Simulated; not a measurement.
# What PBE and r²SCAN cost for Al4Bi3P

The system is a crystal of composition Al4Bi3P. A run at the r²SCAN level (8 atoms, 6×6×2 k mesh) took 16 s, on 2 threads of an Arm Neoverse V2. Every run below took under a minute.

Cell: 8 atoms, space group P-4m2, edges of 4.334, 4.334 and 12.270 Å, angles of 90°, 28.81 Å³ per atom. Single points with forces, stress and bands on a path, computed with an electronic-structure code. Settings: a 6×6×2 k mesh; no spin polarisation. Hardware for each run: 2 threads of an Arm Neoverse V2.

| Method | Basis | Gap (eV) | Pressure (GPa) | Largest force (eV/Å) | Wall time |
| --- | --- | --- | --- | --- | --- |
| PBE | PAW, 420 eV | none | 1.4 | 0.123 | 8.1 s |
| r²SCAN | PAW, 500 eV | 0.38 | 0.0 | 0.002 | 16 s |

No cost ratio is given, since the runs differ in settings.

The r²SCAN run was launched with `dft run input.yaml --threads 2 --pin off --max-ram 3686MiB --backend cpu --events-out ev --progress --plain --runs-dir out`.

Times are wall-clock times, each measured once on a host shared with other jobs, which makes it rough. The program was a development build of December 2026, and later builds may differ in speed. Gaps are read on the k mesh, which can miss the band edges. Results belong to these settings; their convergence is not shown here.
